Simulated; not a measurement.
# C3H4F: results and run times by method

C3H4F (SMILES FC1[CH-]C1) has 8 atoms, and is taken here with a charge of −1 and with spin multiplicity 1. A run at the r²SCAN-D4/def2-SVPD level (115 basis functions) needed 2.9 s, on 2 threads of an Arm Neoverse N1.

Neighbour distances: C–F 1.43 Å, C–C 1.48 to 1.52 Å, C–H 1.09 to 1.12 Å. Single points, computed with an electronic-structure code. Each run used 2 threads of an Arm Neoverse N1.
- r²SCAN-D4 (def2-SVPD, 115 functions; no search from other starts): 2.9 s; energy −216.21335 hartree
- HF (STO-3G, 24 functions): 0.16 s; energy −212.28805 hartree

No cost ratio is given, since the runs differ in settings.

The r²SCAN-D4/def2-SVPD run was launched with `dft run input.yaml --threads 2 --pin off --max-ram 4350MiB --events-out events.jsonl --progress --plain --runs-dir runs`.

Times are wall-clock times, each measured once on a host shared with other jobs, which makes it rough. The program was a development build of December 2026, and later builds may differ in speed. Unless noted, its times include a search for a lower state from other starts. Results belong to these settings; their convergence is not shown here.
